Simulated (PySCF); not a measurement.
# How long does PBE0 take for C4H4F3O?

C4H4F3O (SMILES CC(F)=C([O-])C(F)F) has 12 atoms, and is taken here with a charge of −1 and with spin multiplicity 1. An NMR calculation at the PBE0/pcSseg-1 level (156 basis functions) took 16 s in PySCF, on 1 thread of an Arm Neoverse V2. Every run below took under a minute.

Neighbour distances: C–F 1.38 to 1.40 Å, C–O 1.26 Å, C–C 1.36 to 1.55 Å, C–H 1.08 to 1.10 Å. NMR calculations, run with PySCF 2.14.0 (with in-house routines). Settings: density fitting. Each run used 1 thread of an Arm Neoverse V2.
- PBE (aug-pcSseg-1, 244 functions; also field gradients and a triplet excitation): 42 s; mean C shielding 68.4 ppm, mean H shielding 28.08 ppm, HOMO–LUMO gap 1.60 eV
- LC-ωPBE (pcSseg-1, 156 functions): 33 s; mean C shielding 78.0 ppm, mean H shielding 28.83 ppm, HOMO–LUMO gap 10.51 eV
- PBE0 (pcSseg-1, 156 functions; also field gradients and fields on a grid): 16 s; mean C shielding 75.9 ppm, mean H shielding 28.57 ppm, HOMO–LUMO gap 5.80 eV

No ratio to PBE/aug-pcSseg-1 is drawn for LC-ωPBE/pcSseg-1 or PBE0/pcSseg-1, since the runs differ in settings.

Times are wall-clock times, each measured once on a shared host, where other jobs can slow it. The results hold for the settings shown, and need not be converged.
